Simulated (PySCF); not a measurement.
# What KT2 and PBE0 cost for C5H16AlNO

C5H16AlNO (SMILES CO[CH2][AlH2-][N+](C)(C)C) has 24 atoms, and is taken here as neutral and with spin multiplicity 1. An NMR calculation at the PBE0/pcSseg-1 level (223 basis functions) finished in 42 s in PySCF, on 1 thread of an Arm Neoverse V2. Every run below took under a minute.

Neighbour distances include: Al–N 2.09 Å, Al–C 2.00 Å, C–O 1.39 to 1.42 Å, C–N 1.47 Å. NMR calculations, computed with PySCF 2.14.0 (with in-house routines). Settings: pcSseg-1 (223 functions); density fitting. Hardware for each run: 1 thread of an Arm Neoverse V2.

| Method | Mean C shielding (ppm) | Mean H shielding (ppm) | HOMO–LUMO gap (eV) | Wall time | Notes |
| --- | --- | --- | --- | --- | --- |
| KT2 | 127.4 | 28.37 | 4.95 | 57 s |  |
| PBE0 | 130.1 | 28.57 | 7.41 | 42 s | also field gradients |

No cost ratio is given, since the runs differ in settings.

Each time is the wall time of a single run on a host shared with other jobs, which makes it rough. Results belong to these settings; their convergence is not shown here.
